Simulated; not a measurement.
# How long does CCSD(T) take for WH3SO3F?

WH3SO3F (SMILES [OH][W]([OH])([OH])([F])=[S]) has 9 atoms, and is taken here as neutral and with spin multiplicity 3, which need not be its ground state. A run at the CCSD(T)/def2-SVP level (121 basis functions) needed 3.7 min, on 2 threads of an Arm Neoverse V1.

Neighbour distances: W–S 2.33 Å, W–F 1.92 Å, W–O 1.85 to 1.91 Å, O–H 0.96 to 0.97 Å. Single points, computed with an electronic-structure code. Settings: unrestricted; core potential. Hardware for each run: 2 threads of an Arm Neoverse V1.
- MP2 (def2-TZVPP, 264 functions; 9 frozen orbitals): 47 s; energy −791.59995 hartree, correlation energy −1.58372 hartree
- CCSD(T) (def2-SVP, 121 functions; 9 frozen orbitals): 3.7 min; energy −790.66038 hartree, correlation energy −1.23020 hartree

No ratio is drawn from the two times, since the runs differ in settings.

Another geometry was used too. Neighbour distances: W–S 2.12 Å, W–F 1.91 Å, W–O 1.86 to 1.90 Å, O–H 0.96 to 0.97 Å. Single point, run with an electronic-structure code. Settings: def2-SVPD (178 functions); unrestricted; core potential. PBE0 took 52 s on 2 threads of an Arm Neoverse V1. Result: energy −791.87250 hartree.

The CCSD(T)/def2-SVP run was launched with `dft run input.yaml --threads 2 --pin off --max-ram 5220MiB --events-out events.jsonl --progress --plain --runs-dir runs`.

Each time is the wall time of a single run on a host shared with other jobs, which makes it rough. The times of the program are those of a development build of December 2026. Unless noted, its times include a search for a lower state from other starts. The results hold for the settings shown, and need not be converged.
